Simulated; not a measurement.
# Timings for Sn6: PBE, PBE0 and more

Sn6 has 6 atoms, and is taken here with a charge of −1 and with spin multiplicity 2. A run at the PBE0-D4/def2-SVP level (156 basis functions) finished in 8.0 s, on 4 threads of an Intel Xeon Platinum 8488C (Sapphire Rapids). Every run below took under a minute.

Neighbour distances: Sn–Sn 2.93 to 3.43 Å. Single points, computed with an electronic-structure code. Settings: def2-SVP (156 functions); unrestricted; no search from other starts; core potential. Each one ran with 4 threads of an Intel Xeon Platinum 8488C (Sapphire Rapids).
- PBE-D4 (started from an earlier run): 3.1 s; energy −1286.12474 hartree
- PBE0-D4: 8.0 s; energy −1286.15572 hartree
- ωB97X-V (started from an earlier run): 17 s; energy −1285.91428 hartree

No ratio to PBE-D4 is drawn for PBE0-D4 or ωB97X-V, because of different settings or a start from an earlier run. The highest filled level lies above zero in at least one run, where the extra charge is then held only by the finite basis.

The PBE0-D4 run was launched with `dft run in.yaml --threads 4 --pin off --events-out ev --progress --plain --max-ram 4787MiB`.

Each time is the wall time of a single run on a shared host, where other jobs can slow it. The times of the program are those of a development build of December 2026. The results hold for the settings shown, and need not be converged.
